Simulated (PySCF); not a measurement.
# What ωB97X and PBE0 cost for C6H4FO

C6H4FO (SMILES O[C-]1C=C=C(F)C=C1) has 12 atoms, and is taken here with a charge of −1 and with spin multiplicity 1. A run at the PBE0-D3(BJ)/ma-def2-TZVP level (304 basis functions) finished in 26 s in PySCF, on 1 thread of an Arm Neoverse V1. Every run below took under a minute.

Neighbour distances include: C–F 1.39 Å, C–O 1.38 Å, C–C 1.39 to 1.40 Å, O–H 0.96 Å. Single points, run with PySCF 2.14.0 (with in-house routines). Settings: ma-def2-TZVP (304 functions); density fitting. Each run used 1 thread of an Arm Neoverse V1.
- PBE0-D3(BJ): 26 s; energy −405.80035 hartree, HOMO–LUMO gap 3.39 eV
- ωB97X-D3(BJ): 27 s; energy −406.36142 hartree, HOMO–LUMO gap 6.77 eV

Each time is the wall time of a single run on a shared host, where other jobs can slow it. Results belong to these settings; their convergence is not shown here.
